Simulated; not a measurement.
# LiAsH3 at 10 levels of theory: results, times and hardware

LiAsH3 has 5 atoms, and is taken here with a charge of +1 and with spin multiplicity 1. A run at the CCSD(T)/def2-TZVPPD level (127 basis functions) needed 9.5 s, on 2 threads of an Arm Neoverse V1.

Neighbour distances: Li–As 2.68 Å, As–H 1.54 Å. Single points, run with an electronic-structure code. Each run used 2 threads of an Arm Neoverse V1.

| Method | Basis | Energy (hartree) | Correlation energy (hartree) | Wall time | Notes |
| --- | --- | --- | --- | --- | --- |
| BLYP-D4 | def2-TZVPPD (127 functions) | −2245.01455 | – | 1.3 s |  |
| PBE-D4 | def2-TZVPPD (127 functions) | −2244.60397 | – | 1.1 s |  |
| B97M-V | def2-TZVPPD (127 functions) | −2244.58452 | – | 4.9 s |  |
| r²SCAN-D4 | def2-TZVPPD (127 functions) | −2244.95560 | – | 2.5 s |  |
| B3LYP-D4 | def2-TZVPPD (127 functions) | −2245.02697 | – | 1.8 s |  |
| HSE06-D4 | def2-TZVPPD (127 functions) | −2244.67643 | – | 1.6 s |  |
| ωB97M-V | def2-TZVPPD (127 functions) | −2244.82345 | – | 5.5 s |  |
| B2PLYP | def2-TZVPPD (127 functions) | −2244.58780 | – | 2.3 s | 9 frozen orbitals |
| MP2 | def2-QZVPPD (229 functions) | −2243.83835 | −0.60315 | 6.5 s | 9 frozen orbitals |
| CCSD(T) | def2-TZVPPD (127 functions) | −2243.54196 | −0.35291 | 9.5 s | 9 frozen orbitals |

On like hardware and at like settings, ωB97M-V/def2-TZVPPD took about 5.2 times as long as PBE-D4/def2-TZVPPD, B2PLYP/def2-TZVPPD about 2.2 times and CCSD(T)/def2-TZVPPD about 9.1 times. No ratio to PBE-D4/def2-TZVPPD is drawn for MP2/def2-QZVPPD, since the runs differ in settings.

The CCSD(T)/def2-TZVPPD run was launched with `dft run in.yaml --threads 2 --pin off --events-out ev --progress --plain --max-ram 5222MiB`.

Times are wall-clock times, each measured once on a host shared with other jobs, which makes it rough. The times of the program are those of a development build of December 2026. Unless noted, its times include a search for a lower state from other starts. Results belong to these settings; their convergence is not shown here.
